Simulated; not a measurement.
# The cost of calculations on Si2H6SeO

Si2H6SeO (SMILES O[SiH2][Se][SiH3]) has 10 atoms, and is taken here as neutral and with spin multiplicity 1. A run at the CCSD(T)/def2-TZVPP level (247 basis functions) needed 86 s, on 4 threads of an Intel Xeon at 2.6 GHz. Every run below took under five minutes.

Neighbour distances: Si–Se 2.28 Å, Si–O 1.64 Å, Si–H 1.48 to 1.49 Å, O–H 0.96 Å. Single points, run with an electronic-structure code. Each one ran with 4 threads of an Intel Xeon at 2.6 GHz.

| Method | Basis | Energy (hartree) | Correlation energy (hartree) | HOMO–LUMO gap (eV) | Dipole (D) | Wall time | Notes |
| --- | --- | --- | --- | --- | --- | --- | --- |
| PBE-D4 | def2-TZVPP (247 functions) | −3058.77433 | – | 4.96 | 1.38 | 2.0 s | also forces |
| r²SCAN-D4 | def2-TZVPP (247 functions) | −3059.41940 | – | 5.59 | 1.48 | 3.4 s | also forces |
| PBE0-D4 | def2-TZVPP (247 functions) | −3058.91421 | – | 6.92 | – | 2.7 s |  |
| ωB97M-V | def2-TZVPP (247 functions) | −3059.30672 | – | 10.75 | 1.50 | 8.5 s | also forces |
| ωB97X-V | def2-TZVPP (247 functions) | −3059.18131 | – | 11.18 | – | 6.5 s |  |
| B2PLYP | def2-TZVPP (247 functions) | −3058.84619 | – | – | – | 4.3 s | 20 frozen orbitals |
| MP2 | def2-QZVPP (466 functions) | −3057.40416 | −1.11014 | – | – | 17 s | 20 frozen orbitals |
| CCSD(T) | def2-TZVPP (247 functions) | −3057.06174 | −0.83707 | – | – | 86 s | 20 frozen orbitals |

With matching settings and hardware, r²SCAN-D4/def2-TZVPP took about 1.7 times as long as PBE-D4/def2-TZVPP, and ωB97M-V/def2-TZVPP about 4.3 times. No ratio to PBE-D4/def2-TZVPP is drawn for the other higher levels, since the runs differ in settings.

The CCSD(T)/def2-TZVPP run was launched with `dft run in.yaml --threads 4 --pin off --events-out ev --progress --plain --max-ram 10444MiB`.

Times are wall-clock times, each measured once on a host shared with other jobs, which makes it rough. The program was a development build of December 2026, and later builds may differ in speed. Unless noted, its times include a search for a lower state from other starts. The results hold for the settings shown, and need not be converged.
